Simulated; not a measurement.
The cost of calculations on In4SbAs3

The system is a periodic cell of composition In4SbAs3. A run at the HSE06 level (64 atoms, 1×1×1 shifted k mesh) needed 82 s, on one NVIDIA GB300 GPU and 8 threads of an Arm Neoverse V2. Every run below took under five minutes.

Cell: 64 atoms, space group P1, edges of 12.387 Å, angles of 90°, 29.70 Å³ per atom. Single point with forces, populations and analysis of states, run with an electronic-structure code. Settings: plane waves to 420 eV with PAW; a 1×1×1 shifted k mesh; no spin polarisation; symmetry off. HSE06 took 82 s on one NVIDIA GB300 GPU and 8 threads of an Arm Neoverse V2. Result: largest force 0.022 eV/Å.

At one k point in this cell, the results of HSE06 may be off.

Starting cell: 64 atoms, space group P1, edges of 12.391 Å, angles of 90°, 29.73 Å³ per atom. Relaxation of the atoms and part of the cell, run with an electronic-structure code. Further output: populations. Settings: plane waves to 420 eV with PAW; a 1×1×1 shifted k mesh; no spin polarisation; symmetry off. PBEsol took 11 s on one NVIDIA GB300 GPU and 8 threads of an Arm Neoverse V2. Result: relaxed volume 29.70 Å³/atom, gap 0.91 eV.

The HSE06 run was launched with:
    dft run in.yaml --threads 8 --pin off --max-ram 118750MiB --runs-dir r --events-out ev --progress --plain --backend cuda --devices 0,

Each time is the wall time of a single run on a host shared with other jobs, which makes it rough. Other jobs may have used the GPU too. The program was a development build of December 2026, and later builds may differ in speed. Gaps are read on the k mesh, which can miss the band edges. Results belong to these settings; their convergence is not shown here.
